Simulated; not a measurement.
# How long does PBE0 take for ScBr3?

ScBr3 has 4 atoms, and is taken here with a charge of −1 and with spin multiplicity 2. A run at the PBE0-D4/def2-TZVPD level (219 basis functions) needed 17 s, on 4 threads of an AMD EPYC 7R43 (Zen 3), building on an earlier run. Every run below took under a minute.

Neighbour distances: Sc–Br 2.41 Å. Single points, run with an electronic-structure code. Settings: def2-TZVPD (219 functions); unrestricted; no search from other starts; started from an earlier run. Each run used 4 threads of an AMD EPYC 7R43 (Zen 3).
- PBE-D4: 10 s; energy −8482.11215 hartree
- r²SCAN-D4: 24 s; energy −8483.42189 hartree
- PBE0-D4: 17 s; energy −8482.41529 hartree

No ratio to PBE-D4 is drawn for r²SCAN-D4 or PBE0-D4, because of a start from an earlier run. The highest filled level lies above zero in at least one run, where the extra charge is then held only by the finite basis.

The PBE0-D4 run was launched with `dft run in.yaml --threads 4 --pin off --events-out ev --progress --plain --max-ram 3916MiB`.

Each time is the wall time of a single run on a host shared with other jobs, which makes it rough. The program was a development build of December 2026, and later builds may differ in speed. The results hold for the settings shown, and need not be converged.
